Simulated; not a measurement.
AsH: results and run times by method

AsH has 2 atoms, and is taken here with a charge of −1 and with spin multiplicity 4, which need not be its ground state. A run at the full CI/aug-cc-pVDZ level (45 basis functions) took 76 s, on one NVIDIA H100 GPU and 2 threads of an AMD EPYC 7R13 (Zen 3). Every run below took under five minutes.

No bond of normal length joins As and H, which come within 2.05 Å. Single points, run with an electronic-structure code.

Method               Basis                       Energy (hartree)  Correlation energy (hartree)  Wall time  Hardware                                            Notes
PBE                  aug-cc-pVTZ (82 functions)  −2236.08999       –                             1.2 s      1 thread, AMD EPYC 9R45 (Zen 5)                     unrestricted
r²SCAN               aug-cc-pVTZ (82 functions)  −2236.41621       –                             2.5 s      1 thread, AMD EPYC 9R45 (Zen 5)                     unrestricted
HF                   aug-cc-pVTZ (82 functions)  −2234.74395       –                             1.9 s      1 thread, AMD EPYC 9R45 (Zen 5)                     unrestricted
B3LYP                aug-cc-pVTZ (82 functions)  −2236.47167       –                             0.66 s     1 thread, AMD EPYC 9R45 (Zen 5)                     unrestricted
PBE0                 aug-cc-pVTZ (82 functions)  −2236.15170       –                             0.60 s     1 thread, AMD EPYC 9R45 (Zen 5)                     unrestricted
ωB97M-V              aug-cc-pVTZ (82 functions)  −2236.29023       –                             2.6 s      1 thread, AMD EPYC 9R45 (Zen 5)                     unrestricted
B2PLYP               aug-cc-pVTZ (82 functions)  −2236.00781       –                             2.6 s      1 thread, AMD EPYC 9R45 (Zen 5)                     14 frozen orbitals; unrestricted
RPA@PBE              aug-cc-pVTZ (82 functions)  −2234.96994       −0.24506                      3.2 s      1 thread, AMD EPYC 9R45 (Zen 5)                     14 frozen orbitals; unrestricted
FIC-NEVPT4(SD)(3,7)  def2-mTZVP (39 functions)   −2234.77233       –                             1.4 s      1 thread, AMD EPYC 9R45 (Zen 5)                     frozen core; restricted open-shell
CCSD(T)              aug-cc-pVTZ (82 functions)  −2234.88803       −0.14404                      4.8 s      1 thread, AMD EPYC 9R45 (Zen 5)                     14 frozen orbitals; unrestricted
CCSDT(Q)             aug-cc-pVTZ (82 functions)  −2234.88943       −0.14545                      27 s       1 thread, AMD EPYC 9R45 (Zen 5)                     14 frozen orbitals; unrestricted
CCSDTQ               aug-cc-pVDZ (45 functions)  −2234.79509       −0.12229                      25 s       1 × NVIDIA H100 + 2 threads, AMD EPYC 7R13 (Zen 3)  14 frozen orbitals; unrestricted
full CI              aug-cc-pVDZ (45 functions)  −2234.79475       –                             76 s       1 × NVIDIA H100 + 2 threads, AMD EPYC 7R13 (Zen 3)  14 frozen orbitals; restricted open-shell

No ratio to PBE/aug-cc-pVTZ is drawn for the higher levels, because of different hardware or settings or searches for a lower state. The highest filled level lies above zero in at least one run, where the extra charge is then held only by the finite basis. CCSDT(Q)/aug-cc-pVTZ lies 1.40 millihartree below CCSD(T)/aug-cc-pVTZ. A busy host probably lengthened the run of CCSDTQ/aug-cc-pVDZ.

The full CI/aug-cc-pVDZ run was launched with:
    dft run in.yaml --threads 2 --pin off --events-out ev --progress --plain --max-ram 24576MiB --backend cuda --devices 0, --max-vram 18GiB

Each time is the wall time of a single run on a host shared with other jobs, which makes it rough. Other jobs may have used the GPU too. The times of the program are those of a development build of December 2026. Unless noted, its times include a search for a lower state from other starts. Results belong to these settings; their convergence is not shown here.
